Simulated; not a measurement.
# Timings for TaSiH2: PBE, CCSDT(Q) and more

TaSiH2 has 4 atoms, and is taken here with a charge of +1 and with spin multiplicity 5, which need not be its ground state. A run at the CCSDT(Q)/def2-SVP level (60 basis functions) finished in 2.0 min, on 1 thread of an Arm Neoverse V1. Every run below took under five minutes.

Neighbour distances: Ta–Si 2.40 Å, Si–H 1.50 Å. Single points, computed with an electronic-structure code. Settings: def2-SVP (60 functions); core potential. Each one ran with 1 thread of an Arm Neoverse V1.

| Method | Energy (hartree) | Correlation energy (hartree) | Wall time | Notes |
| --- | --- | --- | --- | --- |
| LDA | −345.85798 | – | 11 s | unrestricted |
| PBE | −347.05069 | – | 27 s | unrestricted |
| r²SCAN | −347.17878 | – | 68 s | unrestricted; also forces |
| HF | −346.04218 | – | 4.7 s | unrestricted |
| B3LYP | −347.21404 | – | 20 s | unrestricted |
| BHLYP | −347.06134 | – | 21 s | unrestricted |
| ωB97M-V | −347.05410 | – | 2.8 min | unrestricted; also forces |
| B2PLYP | −346.85039 | – | 30 s | 9 frozen orbitals; unrestricted |
| MP2 | −346.17747 | −0.13528 | 7.0 s | 9 frozen orbitals; unrestricted; density fitting; also forces |
| RPA@PBE | −346.32909 | −0.31314 | 42 s | 9 frozen orbitals; unrestricted |
| SC-NEVPT2(10,11) | −346.17882 | – | 67 s | frozen core; restricted open-shell |
| CCSD(T) | −346.21394 | −0.17176 | 67 s | 9 frozen orbitals; unrestricted |
| CCSDT(Q) | −346.21561 | −0.17343 | 2.0 min | 9 frozen orbitals; unrestricted |

No ratio to PBE is drawn for the higher levels, because of different settings or searches for a lower state. CCSDT(Q) lies 1.67 millihartree below CCSD(T).

The CCSDT(Q) run was launched with `dft run in.yaml --threads 1 --pin off --events-out ev --progress --plain --max-ram 2393MiB`.

Each time is the wall time of a single run on a shared host, where other jobs can slow it. The times of the program are those of a development build of December 2026. Unless noted, its times include a search for a lower state from other starts. The results hold for the settings shown, and need not be converged.
